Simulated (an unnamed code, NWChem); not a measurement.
# What MP2 cost for C4H4

C4H4 (SMILES C#C[C]C) has 8 atoms, and is taken here as neutral and with spin multiplicity 3, which need not be its ground state. A run at the MP2/6-31G* level (64 basis functions) needed 20 s in NWChem, on 1 thread of an Intel Xeon Platinum 8488C (Sapphire Rapids).

Neighbour distances: C–C 1.26 to 1.43 Å, C–H 1.05 to 1.10 Å. Single points with forces, run with NWChem 7.3.0. Settings: unrestricted.
- HF (def2-SVP, 76 functions): 5.7 s on 1 thread of an AMD EPYC 9R45 (Zen 5); energy −153.55959 hartree, dipole 1.02 D
- B3LYP (6-31G*, 68 functions; Cartesian functions): 54 s on 1 thread of an Intel Xeon 6975P-C (Granite Rapids); energy −154.66232 hartree, dipole 1.24 D
- PBE0 (def2-SVP, 76 functions): 27 s on 1 thread of an AMD EPYC 9R45 (Zen 5); energy −154.35700 hartree, dipole 1.31 D
- MP2 (6-31G*, 64 functions; 4 frozen orbitals): 20 s on 1 thread of an Intel Xeon Platinum 8488C (Sapphire Rapids); energy −154.09351 hartree, correlation energy −0.42160 hartree

No ratio to HF/def2-SVP is drawn for B3LYP/6-31G*, PBE0/def2-SVP or MP2/6-31G*, since the runs differ in hardware or settings. ⟨S²⟩ of the unrestricted determinant reaches 2.36, against 2.00 for a pure spin state.

Another geometry was used too. Neighbour distances: C–C 1.26 to 1.43 Å, C–H 1.05 to 1.09 Å. Single point, computed with the unnamed code. Settings: def2-SVP (76 functions); unrestricted; no search from other starts. r²SCAN-D4 result: energy −154.45652 hartree.

The MP2/6-31G* run was launched with `nwchem geom.nw > geom.out`.

Times are wall-clock times, each measured once on a host shared with other jobs, which makes it rough. The results hold for the settings shown, and need not be converged.
